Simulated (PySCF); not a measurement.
# BSi2PH8O2: results and run times by method

BSi2PH8O2 (SMILES OB(O)[SiH]([SiH3])P) has 14 atoms, and is taken here as neutral and with spin multiplicity 1. An NMR calculation at the PBE0/pcSseg-1 level (163 basis functions) needed 21 s in PySCF, on 1 thread of an Arm Neoverse V1.

Neighbour distances include: Si–P 2.29 Å, Si–Si 2.34 Å, B–Si 1.98 Å, B–O 1.35 to 1.36 Å. NMR calculations, run with PySCF 2.14.0 (with in-house routines). Settings: density fitting. Each run used 1 thread of an Arm Neoverse V1.

| Method | Basis | Mean H shielding (ppm) | HOMO–LUMO gap (eV) | Wall time | Notes |
| --- | --- | --- | --- | --- | --- |
| PBE | def2-TZVP (252 functions) | 28.22 | 4.51 | 50 s |  |
| PBE0 | pcSseg-1 (163 functions) | 28.23 | 6.50 | 21 s | also field gradients |

No ratio is drawn from the two times, since the runs differ in settings.

Each time is the wall time of a single run on a shared host, where other jobs can slow it. Results belong to these settings; their convergence is not shown here.
